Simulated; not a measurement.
# What PBE and PBE0 cost for C6H12Al2N2S2

C6H12Al2N2S2 has 24 atoms, and is taken here as neutral and with spin multiplicity 3, which need not be its ground state. A run at the PBE0-D4/def2-TZVP level (468 basis functions) took 9.5 s, on one NVIDIA H100 GPU and 2 threads of an AMD EPYC 7R13 (Zen 3). Every run below took under a minute.

Neighbour distances include: Al–Al 2.97 Å, C–S 1.57 Å, Al–N 2.00 Å, Al–C 1.96 Å. Single points, run with an electronic-structure code. Settings: def2-TZVP (468 functions); unrestricted; no search from other starts; density fitting. Hardware for each run: one NVIDIA H100 GPU and 2 threads of an AMD EPYC 7R13 (Zen 3).

| Method | Energy (hartree) | Wall time | Notes |
| --- | --- | --- | --- |
| PBE-D4 | −1625.79728 | 10 s | started from an earlier run |
| r²SCAN-D4 | −1626.53169 | 16 s | started from an earlier run |
| PBE0-D4 | −1625.91229 | 9.5 s |  |

No ratio to PBE-D4 is drawn for r²SCAN-D4 or PBE0-D4, because of different settings or a start from an earlier run.

The PBE0-D4 run was launched with `dft run in.yaml --threads 2 --pin off --events-out ev --progress --plain --max-ram 32768MiB --backend cuda --devices 0, --max-vram 18GiB`.

Each time is the wall time of a single run on a shared host, where other jobs can slow it. Other jobs may have used the GPU too. The times of the program are those of a development build of December 2026. Results belong to these settings; their convergence is not shown here.
